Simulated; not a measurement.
How long does CCSD(T) take for RuAl6?

RuAl6 has 7 atoms, and is taken here as neutral and with spin multiplicity 5, which need not be its ground state. A run at the CCSD(T)/def2-SVP level (139 basis functions) needed 50 s, on 4 threads of an AMD EPYC 7R43 (Zen 3), building on an earlier run.

Neighbour distances: Ru–Al 2.32 to 2.54 Å, Al–Al 2.63 to 2.95 Å. Single points, computed with an electronic-structure code. Settings: unrestricted; no search from other starts; core potential; started from an earlier run. Each one ran with 4 threads of an AMD EPYC 7R43 (Zen 3).

Method     Basis                      Energy (hartree)  Correlation energy (hartree)  Wall time  Notes
PBE-D4     def2-TZVP (262 functions)  −1548.84363       –                             8.0 s
B97M-V     def2-TZVP (262 functions)  −1549.17802       –                             30 s
r²SCAN-D4  def2-TZVP (262 functions)  −1549.46176       –                             53 s
PBE0-D4    def2-TZVP (262 functions)  −1548.89194       –                             66 s
MP2        def2-TZVP (262 functions)  −1546.59209       −1.00507                      15 s       30 frozen orbitals
CCSD(T)    def2-SVP (139 functions)   −1545.92381       −0.86592                      50 s       30 frozen orbitals

No ratio to PBE-D4/def2-TZVP is drawn for the higher levels, because of different settings or a start from an earlier run. ⟨S²⟩ of the unrestricted determinant reaches 7.25, against 6.00 for a pure spin state. The T1 diagnostic reaches 0.072, so coupled cluster is less dependable here than usual.

The CCSD(T)/def2-SVP run was launched with:
    dft run in.yaml --threads 4 --pin off --events-out ev --progress --plain --max-ram 4787MiB

Times are wall-clock times, each measured once on a shared host, where other jobs can slow it. The program was a development build of December 2026, and later builds may differ in speed. Results belong to these settings; their convergence is not shown here.
